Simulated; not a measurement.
How long does PBE0 take for MnO3F?

MnO3F has 5 atoms, and is taken here with a charge of +1 and with spin multiplicity 2. A run at the PBE0-D4/def2-TZVP level (169 basis functions) took 13 s, on 4 threads of an Arm Neoverse V1, building on an earlier run. Every run below took under a minute.

Neighbour distances: Mn–F 1.70 Å, Mn–O 1.55 Å. Single points, computed with an electronic-structure code. Settings: def2-TZVP (169 functions); unrestricted; no search from other starts; started from an earlier run. Each one ran with 4 threads of an Arm Neoverse V1.

Method     Energy (hartree)  Wall time
PBE-D4     −1475.72356       3.0 s
r²SCAN-D4  −1476.05551       11 s
PBE0-D4    −1475.56620       13 s

No ratio to PBE-D4 is drawn for r²SCAN-D4 or PBE0-D4, because of a start from an earlier run. ⟨S²⟩ of the unrestricted determinant reaches 1.02, against 0.75 for a pure spin state.

The PBE0-D4 run was launched with:
    dft run in.yaml --threads 4 --pin off --events-out ev --progress --plain --max-ram 3916MiB

Times are wall-clock times, each measured once on a host shared with other jobs, which makes it rough. The times of the program are those of a development build of December 2026. The results hold for the settings shown, and need not be converged.
